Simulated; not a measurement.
# Si46C48Bi: results and run times by method

The system is a supercell of composition Si46C48Bi with a charge of +1 per cell. A run at the HSE06 level (95 atoms, 1×1×1 shifted k mesh) needed 31 s, on one NVIDIA H100 GPU and 4 threads of an AMD EPYC 7R13 (Zen 3).

Cell: 95 atoms, edges of 9.234, 10.663 and 10.076 Å, angles of 90°, 10.44 Å³ per atom. Single point with forces, populations, fields on a grid and analysis of states, computed with an electronic-structure code. Settings: plane waves to 420 eV with PAW; a 1×1×1 shifted k mesh; no spin polarisation; symmetry off. HSE06 took 31 s on one NVIDIA H100 GPU and 4 threads of an AMD EPYC 7R13 (Zen 3). Result: largest force 0.320 eV/Å.

At one k point in this cell, the results of HSE06 may be off.

Starting cell: 95 atoms, edges of 9.234, 10.663 and 10.076 Å, angles of 90°, 10.44 Å³ per atom. Its atoms' positions may differ from those above. Relaxation of the atoms, computed with an electronic-structure code. Further output: populations. Settings: plane waves to 420 eV with PAW; a 1×1×1 shifted k mesh; spin-polarised; symmetry off. PBEsol took 3.6 min on 7 threads of an Arm Neoverse V2. Result: gap 0.40 eV, net moment 2.00 μB.

The HSE06 run was launched with `dft run in.yaml --threads 4 --pin off --max-ram 42750MiB --runs-dir r --events-out ev --progress --plain --backend cuda --devices 0, --max-vram 37GiB`.

Times are wall-clock times, each measured once on a host shared with other jobs, which makes it rough. Other jobs may have used the GPU too. The program was a development build of December 2026, and later builds may differ in speed. With spin, its times can include a search for a lower state. Gaps lie between the cell's highest filled and lowest empty level on the k mesh. Some runs may not have reached the lowest state. Results belong to these settings; their convergence is not shown here.
